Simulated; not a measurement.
# How long does r²SCAN take for Si2NH2Cl2?

Si2NH2Cl2 (SMILES Cl[Si]=N[SiH2]Cl) has 7 atoms, and is taken here as neutral and with spin multiplicity 2. A run at the r²SCAN-D4/def2-SVP level (96 basis functions) took 4.8 s, on 2 threads of an Arm Neoverse V2. Every run below took under ten seconds.

Neighbour distances: Si–Cl 2.02 to 2.03 Å, Si–N 1.62 to 1.71 Å, Si–H 1.46 Å. Single points, computed with an electronic-structure code. Settings: unrestricted. Each run used 2 threads of an Arm Neoverse V2.

| Method | Basis | Energy (hartree) | Wall time | Notes |
| --- | --- | --- | --- | --- |
| r²SCAN-D4 | def2-SVP (96 functions) | −1554.75812 | 4.8 s | no search from other starts |
| HF | STO-3G (43 functions) | −1535.34214 | 0.97 s |  |

No ratio is drawn from the two times, since the runs differ in settings.

The r²SCAN-D4/def2-SVP run was launched with `dft run input.yaml --threads 2 --pin off --max-ram 4350MiB --events-out events.jsonl --progress --plain --runs-dir runs`.

Each time is the wall time of a single run on a shared host, where other jobs can slow it. The times of the program are those of a development build of December 2026. Unless noted, its times include a search for a lower state from other starts. The results hold for the settings shown, and need not be converged.
